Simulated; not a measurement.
# C5H8N at 3 levels of theory: results, times and hardware

C5H8N (SMILES C=CCC#[N+]C) has 14 atoms, and is taken here with a charge of +1 and with spin multiplicity 1. A run at the CCSD(T)/def2-SVP level (124 basis functions) took 21 s, on 2 threads of an Intel Xeon at 2.7 GHz. Every run below took under a minute.

Neighbour distances: C–N 1.15 to 1.43 Å, C–C 1.33 to 1.52 Å, C–H 1.09 to 1.11 Å. Single points, computed with an electronic-structure code. Each run used 2 threads of an Intel Xeon at 2.7 GHz.

| Method | Basis | Energy (hartree) | Correlation energy (hartree) | Wall time | Notes |
| --- | --- | --- | --- | --- | --- |
| MP2 | def2-TZVPP (298 functions) | −249.25340 | −0.98945 | 15 s | 6 frozen orbitals |
| CCSD(T) | def2-SVP (124 functions) | −248.89379 | −0.90661 | 21 s | 6 frozen orbitals |

No cost ratio is given, since the runs differ in settings.

Another geometry was used too. Neighbour distances: C–N 1.15 to 1.38 Å, C–C 1.32 to 1.52 Å, C–H 1.08 to 1.10 Å. Single point, computed with an electronic-structure code. Settings: def2-SVP (124 functions); no search from other starts. r²SCAN-D4 took 2.5 s on 2 threads of an Intel Xeon at 2.7 GHz. Result: energy −249.44462 hartree.

The CCSD(T)/def2-SVP run was launched with `dft run input.yaml --threads 2 --pin off --max-ram 4350MiB --events-out events.jsonl --progress --plain --runs-dir runs`.

Each time is the wall time of a single run on a shared host, where other jobs can slow it. The times of the program are those of a development build of December 2026. Unless noted, its times include a search for a lower state from other starts. Results belong to these settings; their convergence is not shown here.
